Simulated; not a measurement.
How long does PBE0 take for C2H6InN?

C2H6InN has 10 atoms, and is taken here with a charge of +1 and with spin multiplicity 2. A run at the PBE0-D4/def2-TZVP level (179 basis functions) needed 9.0 s, on 4 threads of an Arm Neoverse V1, building on an earlier run. Every run below took under a minute.

Neighbour distances include: In–N 2.44 Å, C–N 1.17 Å, C–C 1.45 Å, In–H 1.75 Å. Single points, run with an electronic-structure code. Settings: def2-TZVP (179 functions); unrestricted; no search from other starts; core potential; started from an earlier run. Each run used 4 threads of an Arm Neoverse V1.

Method     Energy (hartree)  Wall time
PBE-D4     −324.20818        3.2 s
r²SCAN-D4  −324.36699        14 s
PBE0-D4    −324.20928        9.0 s

No ratio to PBE-D4 is drawn for r²SCAN-D4 or PBE0-D4, because of a start from an earlier run.

The PBE0-D4 run was launched with:
    dft run in.yaml --threads 4 --pin off --events-out ev --progress --plain --max-ram 3916MiB

Times are wall-clock times, each measured once on a host shared with other jobs, which makes it rough. The times of the program are those of a development build of December 2026. Results belong to these settings; their convergence is not shown here.
